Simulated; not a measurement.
How long does CCSD(T) take for C5H3BClN?

C5H3BClN (SMILES N#CB1C=CC(Cl)=C1) has 11 atoms, and is taken here as neutral and with spin multiplicity 1. A run at the CCSD(T)/def2-SVP level (131 basis functions) finished in 11 s, on 2 threads of an Intel Xeon 6975P-C (Granite Rapids). Every run below took under a minute.

Neighbour distances include: C–Cl 1.71 Å, C–N 1.17 Å, C–C 1.35 to 1.51 Å, B–C 1.53 to 1.59 Å. Single points, computed with an electronic-structure code. Each one ran with 2 threads of an Intel Xeon 6975P-C (Granite Rapids).

Method   Basis                       Energy (hartree)  Correlation energy (hartree)  Wall time  Notes
MP2      def2-TZVPP (301 functions)  −731.01416        −1.22615                      8.7 s      12 frozen orbitals
CCSD(T)  def2-SVP (131 functions)    −730.40988        −1.08429                      11 s       12 frozen orbitals

No cost ratio is given, since the runs differ in settings.

Another geometry was used too. Neighbour distances include: C–Cl 1.70 Å, C–N 1.15 Å, C–C 1.33 to 1.49 Å, B–C 1.51 to 1.59 Å. Single point, computed with an electronic-structure code. Settings: def2-SVP (131 functions); no search from other starts. r²SCAN-D4 took 1.4 s on 2 threads of an Intel Xeon 6975P-C (Granite Rapids). Result: energy −731.54564 hartree, HOMO–LUMO gap 1.74 eV.

The CCSD(T)/def2-SVP run was launched with:
    dft run input.yaml --threads 2 --pin off --max-ram 5220MiB --events-out events.jsonl --progress --plain --runs-dir runs

Each time is the wall time of a single run on a shared host, where other jobs can slow it. The program was a development build of December 2026, and later builds may differ in speed. Unless noted, its times include a search for a lower state from other starts. The results hold for the settings shown, and need not be converged.
